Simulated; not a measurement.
# BiOI: results and run times by method

BiOI has 3 atoms, and is taken here as neutral and with spin multiplicity 1. A run at the CCSD(T)/def2-TZVPP level (131 basis functions) needed 13 s, on 4 threads of an AMD EPYC 9B14, building on an earlier run. Every run below took under a minute.

Neighbour distances: Bi–I 2.71 Å, O–I 1.85 Å. Single points, run with an electronic-structure code. Settings: no search from other starts; core potential; started from an earlier run. Hardware for each run: 4 threads of an AMD EPYC 9B14.

| Method | Basis | Energy (hartree) | Correlation energy (hartree) | HOMO–LUMO gap (eV) | Dipole (D) | Wall time | Notes |
| --- | --- | --- | --- | --- | --- | --- | --- |
| PBE-D4 | def2-TZVP (131 functions) | −587.47062 | – | 0.25 | 3.79 | 0.80 s | also forces |
| r²SCAN-D4 | def2-TZVP (131 functions) | −587.69002 | – | 0.42 | – | 1.1 s |  |
| BHLYP-D4 | def2-TZVP (131 functions) | −587.28850 | – | 3.09 | – | 1.2 s |  |
| CAM-B3LYP-D4 | def2-TZVP (131 functions) | −587.44691 | – | 3.67 | – | 1.4 s |  |
| PBE0-D4 | def2-TZVP (131 functions) | −587.43982 | – | 1.64 | – | 0.80 s |  |
| CCSD(T) | def2-TZVPP (131 functions) | −586.12375 | −1.13724 | – | – | 13 s | 9 frozen orbitals |

No ratio to PBE-D4/def2-TZVP is drawn for the higher levels, since the runs differ in settings.

The CCSD(T)/def2-TZVPP run was launched with `dft run in.yaml --threads 4 --pin off --events-out ev --progress --plain --max-ram 3916MiB`.

Times are wall-clock times, each measured once on a shared host, where other jobs can slow it. The program was a development build of December 2026, and later builds may differ in speed. The results hold for the settings shown, and need not be converged.
